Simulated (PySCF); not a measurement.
# What HF and M06-L cost for DyH5O

DyH5O has 7 atoms, and is taken here with a charge of +1 and with spin multiplicity 1. A run at the M06-L level (69 basis functions) finished in 4.9 s in PySCF, on 2 threads of an Arm Neoverse V1, building on an earlier run. Every run below took under ten seconds.

Neighbour distances: Dy–O 2.25 Å, Dy–H 1.85 Å, O–H 0.97 Å. Single points with forces, computed with PySCF 2.14.0. Settings: Dy lcecp-2-SVP with ECP54, H def2-SVP, O def2-SVP (69 functions); density fitting; 8 f electrons in the core, outside the multiplicity; started from an earlier run. Each one ran with 2 threads of an Arm Neoverse V1.

| Method | Energy (hartree) | HOMO–LUMO gap (eV) | Wall time |
| --- | --- | --- | --- |
| M06-L | −121.88169 | 4.44 | 4.9 s |
| HF | −120.94974 | 12.69 | 1.3 s |

No cost ratio is given, because of a start from an earlier run.

The M06-L run was launched with `OMP_NUM_THREADS=2 python run.py`.

Each time is the wall time of a single run on a shared host, where other jobs can slow it. Results belong to these settings; their convergence is not shown here.
